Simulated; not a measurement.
# How long does CCSD(T) take for C2H6AlBrO?

C2H6AlBrO has 11 atoms, and is taken here as neutral and with spin multiplicity 1. A run at the CCSD(T)/def2-SVP level (122 basis functions) took 12 s, on 2 threads of an Intel Xeon 6975P-C (Granite Rapids). Every run below took under a minute.

Neighbour distances include: Al–Br 2.80 Å, C–Br 2.02 Å, Al–O 1.72 Å, Al–C 1.95 to 1.98 Å. Single points, run with an electronic-structure code. Each one ran with 2 threads of an Intel Xeon 6975P-C (Granite Rapids).
- MP2 (def2-TZVPP, 267 functions; 17 frozen orbitals): 5.7 s; energy −2969.52055 hartree, correlation energy −0.94883 hartree
- CCSD(T) (def2-SVP, 122 functions; 17 frozen orbitals): 12 s; energy −2968.81471 hartree, correlation energy −0.83032 hartree

No ratio is drawn from the two times, since the runs differ in settings.

Another geometry was used too. Neighbour distances include: Al–Br 2.59 Å, C–Br 2.01 Å, Al–O 1.64 Å, Al–C 1.98 to 2.02 Å. Single point, computed with an electronic-structure code. Settings: def2-SVP (122 functions); no search from other starts. r²SCAN-D4 took 1.3 s on 2 threads of an Intel Xeon 6975P-C (Granite Rapids). Result: energy −2971.06969 hartree, HOMO–LUMO gap 5.21 eV.

The CCSD(T)/def2-SVP run was launched with `dft run input.yaml --threads 2 --pin off --max-ram 5220MiB --events-out events.jsonl --progress --plain --runs-dir runs`.

Times are wall-clock times, each measured once on a host shared with other jobs, which makes it rough. The program was a development build of December 2026, and later builds may differ in speed. Unless noted, its times include a search for a lower state from other starts. The results hold for the settings shown, and need not be converged.
